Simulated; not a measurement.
# Timings for B15P16: PBE, HSE06 and more

The system is a supercell of composition B15P16 with a charge of −1 per cell. A run at the HSE06 level (31 atoms, 1×1×1 shifted k mesh) took 21 s, on 8 threads of an Arm Neoverse N1, building on an earlier run. Every run below took under a minute.

Cell: 31 atoms, edges of 7.878 Å, angles of 109.5°, 12.14 Å³ per atom. Single points with forces, run with an electronic-structure code. Settings: a 1×1×1 shifted k mesh; no spin polarisation. Hardware for each run: 8 threads of an Arm Neoverse N1.

| Method | Basis | Gap (eV) | Largest force (eV/Å) | Wall time | Notes |
| --- | --- | --- | --- | --- | --- |
| PBE | PAW (an earlier set), 550 eV | 0.22 | 0.008 | 3.7 s |  |
| r²SCAN | PAW (an earlier set), 500 eV | 0.28 | 0.089 | 5.1 s |  |
| HSE06 | PAW (an earlier set), 420 eV | – | 0.098 | 21 s | started from an earlier run; also populations and analysis of states |

No ratio to PBE is drawn for r²SCAN or HSE06, since the runs differ in settings. At one k point in this cell, the results of HSE06 may be off.

The HSE06 run was launched with `dft run input.yaml --threads 8 --pin off --max-ram 18841MiB --backend cpu --events-out ev --progress --plain --runs-dir out`.

Times are wall-clock times, each measured once on a shared host, where other jobs can slow it. The times of the program are those of a development build of December 2026. Gaps lie between the cell's highest filled and lowest empty level on the k mesh. The 1×1×1 mesh is coarse, and a denser one would cost more. The results hold for the settings shown, and need not be converged.
